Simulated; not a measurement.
# The cost of calculations on CBFSi

CBFSi has 4 atoms, and is taken here as neutral and with spin multiplicity 1. A run at the CCSD(T)/def2-TZVPP level (135 basis functions) needed 30 s, on 1 thread of an Intel Xeon at 2.5 GHz (Skylake/Cascade Lake). Every run below took under a minute.

Neighbour distances: B–Si 1.86 Å, C–F 1.33 Å, B–C 1.33 Å. Single points, computed with an electronic-structure code. Each run used 1 thread of an Intel Xeon at 2.5 GHz (Skylake/Cascade Lake).

| Method | Basis | Energy (hartree) | Wall time | Notes |
| --- | --- | --- | --- | --- |
| r²SCAN-D4 | def2-SVP (60 functions) | −451.78214 | 2.5 s | no search from other starts |
| HF | STO-3G (24 functions) | −445.18848 | 0.95 s |  |

No ratio is drawn from the two times, since the runs differ in settings.

Another geometry was used too. Neighbour distances: B–Si 1.85 Å, C–F 1.27 Å, B–C 1.36 Å. Single point, run with an electronic-structure code. Settings: def2-TZVPP (135 functions). CCSD(T) (8 frozen orbitals) took 30 s on 1 thread of an Intel Xeon at 2.5 GHz (Skylake/Cascade Lake). Result: energy −451.43704 hartree, correlation energy −0.65176 hartree.

The CCSD(T)/def2-TZVPP run was launched with `dft run input.yaml --threads 1 --pin off --max-ram 2610MiB --events-out events.jsonl --progress --plain --runs-dir runs`.

Each time is the wall time of a single run on a host shared with other jobs, which makes it rough. The times of the program are those of a development build of December 2026. Unless noted, its times include a search for a lower state from other starts. Results belong to these settings; their convergence is not shown here.
